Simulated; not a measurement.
# CCuNaS: results and run times by method

CCuNaS (SMILES [Na][Cu-][C+]=S) has 4 atoms, and is taken here as neutral and with spin multiplicity 3, which need not be its ground state. A run at the PBE0/def2-TZVPD level (166 basis functions) needed 83 s, on 1 thread of an Arm Neoverse V1. Every run below took under five minutes.

Neighbour distances: Na–Cu 2.73 Å, Cu–C 1.87 Å, C–S 1.55 Å. Single point, run with an electronic-structure code. Settings: def2-TZVPD (166 functions); unrestricted. PBE0 took 83 s on 1 thread of an Arm Neoverse V1. Result: energy −2238.53021 hartree.

Another geometry was used too. Neighbour distances: Na–Cu 2.56 Å, Cu–C 1.86 Å, C–S 1.55 Å. Single point, computed with an electronic-structure code. Settings: def2-SVP (78 functions); unrestricted; no search from other starts. r²SCAN-D4 took 13 s on 1 thread of an Arm Neoverse V1. Result: energy −2238.49020 hartree.

The PBE0/def2-TZVPD run was launched with `dft run input.yaml --threads 1 --pin off --max-ram 2610MiB --events-out events.jsonl --progress --plain --runs-dir runs`.

Each time is the wall time of a single run on a host shared with other jobs, which makes it rough. The program was a development build of December 2026, and later builds may differ in speed. Unless noted, its times include a search for a lower state from other starts. Results belong to these settings; their convergence is not shown here.
